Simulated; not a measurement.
# Timings for C3H4F: PBE, CCSD(T) and more

C3H4F has 8 atoms, and is taken here as neutral and with spin multiplicity 2. A run at the CCSD(T)/def2-SVP level (76 basis functions) finished in 17 s, on 1 thread of an Arm Neoverse V2. Every run below took under a minute.

Neighbour distances: C–F 1.36 Å, C–C 1.32 to 1.49 Å, C–H 1.09 to 1.10 Å. Single points, run with an electronic-structure code. Settings: def2-SVP (76 functions); unrestricted. Hardware for each run: 1 thread of an Arm Neoverse V2.

| Method | Energy (hartree) | Correlation energy (hartree) | Wall time | Notes |
| --- | --- | --- | --- | --- |
| PBE | −216.04039 | – | 2.7 s |  |
| HF | −215.11434 | – | 0.76 s |  |
| B3LYP | −216.29458 | – | 3.0 s |  |
| ωB97M-V | −216.20082 | – | 12 s |  |
| MP2 | −215.66098 | −0.54664 | 0.93 s | 4 frozen orbitals |
| CCSD(T) | −215.72540 | −0.61106 | 17 s | 4 frozen orbitals |

No ratio to PBE is drawn for the higher levels, because of different settings or searches for a lower state. ⟨S²⟩ of the unrestricted determinant reaches 0.95, against 0.75 for a pure spin state. MP2 gives 89 % of the correlation energy of CCSD(T).

The CCSD(T) run was launched with `dft run input.yaml --threads 1 --pin off --max-ram 3480MiB --events-out events.jsonl --progress --plain --runs-dir runs`.

Times are wall-clock times, each measured once on a host shared with other jobs, which makes it rough. The times of the program are those of a development build of December 2026. Unless noted, its times include a search for a lower state from other starts. Results belong to these settings; their convergence is not shown here.
